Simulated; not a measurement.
# CH3BBrFSi: results and run times by method

CH3BBrFSi (SMILES FBC=[SiH]Br) has 8 atoms, and is taken here as neutral and with spin multiplicity 3, which need not be its ground state. A run at the PBE0/def2-TZVPD level (241 basis functions) finished in 15 s, on 2 threads of an Arm Neoverse V1. Every run below took under a minute.

Neighbour distances include: Si–Br 2.20 Å, Si–C 1.72 Å, B–F 1.34 Å, B–C 1.52 Å. Single point, computed with an electronic-structure code. Settings: def2-TZVPD (241 functions); unrestricted. PBE0 took 15 s on 2 threads of an Arm Neoverse V1. Result: energy −3027.68682 hartree.

Another geometry was used too. Neighbour distances include: Si–Br 2.22 Å, Si–C 1.77 Å, B–F 1.33 Å, B–C 1.51 Å. Single point, run with an electronic-structure code. Settings: def2-SVP (107 functions); unrestricted; no search from other starts. r²SCAN-D4 took 3.9 s on 2 threads of an Arm Neoverse V1. Result: energy −3027.57240 hartree.

The PBE0/def2-TZVPD run was launched with `dft run input.yaml --threads 2 --pin off --max-ram 4350MiB --events-out events.jsonl --progress --plain --runs-dir runs`.

Times are wall-clock times, each measured once on a host shared with other jobs, which makes it rough. The times of the program are those of a development build of December 2026. Unless noted, its times include a search for a lower state from other starts. Results belong to these settings; their convergence is not shown here.
